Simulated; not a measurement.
# Timings for LiGeN3H: PBE0, CCSD(T) and more

LiGeN3H has 6 atoms, and is taken here with a charge of −1 and with spin multiplicity 3, which need not be its ground state. A run at the CCSD(T)/def2-SVPD level (118 basis functions) finished in 1.7 min, on 2 threads of an Arm Neoverse V1.

Neighbour distances: Ge–N 1.78 Å, N–N 1.18 Å, Li–N 1.90 to 2.01 Å, N–H 1.02 Å. Single points, computed with an electronic-structure code. Settings: unrestricted. Hardware for each run: 2 threads of an Arm Neoverse V1.

| Method | Basis | Energy (hartree) | Correlation energy (hartree) | Wall time | Notes |
| --- | --- | --- | --- | --- | --- |
| PBE0 | def2-TZVPD (191 functions) | −2249.02141 | – | 21 s | also forces |
| MP2 | def2-TZVPPD (204 functions) | −2247.71758 | −0.86379 | 46 s | 12 frozen orbitals |
| CCSD(T) | def2-SVPD (118 functions) | −2247.16606 | −0.77251 | 1.7 min | 12 frozen orbitals |

No ratio to PBE0/def2-TZVPD is drawn for MP2/def2-TZVPPD or CCSD(T)/def2-SVPD, since the runs differ in settings. The highest filled level lies above zero in at least one run, where the extra charge is then held only by the finite basis.

The CCSD(T)/def2-SVPD run was launched with `dft run input.yaml --threads 2 --pin off --max-ram 4350MiB --events-out events.jsonl --progress --plain --runs-dir runs`.

Times are wall-clock times, each measured once on a host shared with other jobs, which makes it rough. The program was a development build of December 2026, and later builds may differ in speed. Unless noted, its times include a search for a lower state from other starts. Results belong to these settings; their convergence is not shown here.
